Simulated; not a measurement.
# Ga14Si10C10N14: results and run times by method

The system is an interface cell of composition Ga14Si10C10N14. A run at the HSE06 level (48 atoms, 3×4×1 k mesh) needed 58 s, on one NVIDIA H100 GPU and 4 threads of an AMD EPYC 7R13 (Zen 3).

Cell: 48 atoms, edges of 5.048, 3.076 and 32.974 Å, angles of 90°. Single points with forces, populations, fields on a grid and analysis of states, run with an electronic-structure code. Settings: a 3×4×1 k mesh; no spin polarisation. Each one ran with one NVIDIA H100 GPU and 4 threads of an AMD EPYC 7R13 (Zen 3).
- r²SCAN (plane waves to 500 eV with PAW): 8.6 s; gap 2.11 eV, largest force 0.099 eV/Å
- HSE06 (plane waves to 420 eV with PAW): 58 s; gap 2.82 eV, largest force 0.127 eV/Å

No cost ratio is given, since the runs differ in settings.

The HSE06 run was launched with `dft run in.yaml --threads 4 --pin off --max-ram 42750MiB --runs-dir r --events-out ev --progress --plain --backend cuda --devices 0, --max-vram 37GiB`.

Each time is the wall time of a single run on a host shared with other jobs, which makes it rough. Other jobs may have used the GPU too. The times of the program are those of a development build of December 2026. Gaps lie between the cell's highest filled and lowest empty level on the k mesh. Results belong to these settings; their convergence is not shown here.
